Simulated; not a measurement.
CH4AlGaSn: results and run times by method

CH4AlGaSn has 8 atoms, and is taken here as neutral and with spin multiplicity 1. A run at the r²SCAN-D4/def2-SVP level (110 basis functions) took 2.6 s, on 2 threads of an Arm Neoverse V1. Every run below took under ten seconds.

Neighbour distances include: Al–Sn 3.19 Å, Sn–C 2.18 Å, Ga–C 2.28 Å, Al–C 1.96 Å. Single points, run with an electronic-structure code. Each one ran with 2 threads of an Arm Neoverse V1.

Method     Basis                     Energy (hartree)  Wall time  Notes
r²SCAN-D4  def2-SVP (110 functions)  −2421.70731       2.6 s      no search from other starts; core potential
HF         STO-3G (63 functions)     −8142.75909       5.7 s

No ratio is drawn from the two times, since the runs differ in settings.

The r²SCAN-D4/def2-SVP run was launched with:
    dft run input.yaml --threads 2 --pin off --max-ram 4350MiB --events-out events.jsonl --progress --plain --runs-dir runs

Each time is the wall time of a single run on a shared host, where other jobs can slow it. The program was a development build of December 2026, and later builds may differ in speed. Unless noted, its times include a search for a lower state from other starts. Results belong to these settings; their convergence is not shown here.
